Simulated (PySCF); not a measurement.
# Timings for C4H8ClFSi2: HSE06 and PBE0

C4H8ClFSi2 (SMILES CC#C[Si](F)([SiH3])CCl) has 16 atoms, and is taken here as neutral and with spin multiplicity 1. An NMR calculation at the PBE0/ANO-RCC-VDZP level (164 basis functions) needed 49 s in PySCF, on 1 thread of an Arm Neoverse V2.

Neighbour distances include: Si–Si 2.31 Å, Si–F 1.63 Å, C–Cl 1.79 Å, Si–C 1.84 to 1.92 Å. NMR calculations, computed with PySCF 2.14.0 (with in-house routines). Settings: density fitting. Each run used 1 thread of an Arm Neoverse V2.
- HSE06 (pcSseg-0, 100 functions; also fields on a grid): 27 s; mean C shielding 132.4 ppm, mean H shielding 30.52 ppm, HOMO–LUMO gap 6.35 eV
- PBE0 (ANO-RCC-VDZP, 164 functions): 49 s; mean C shielding 133.3 ppm, mean H shielding 28.75 ppm, HOMO–LUMO gap 6.81 eV

No ratio is drawn from the two times, since the runs differ in settings.

Times are wall-clock times, each measured once on a shared host, where other jobs can slow it. Results belong to these settings; their convergence is not shown here.
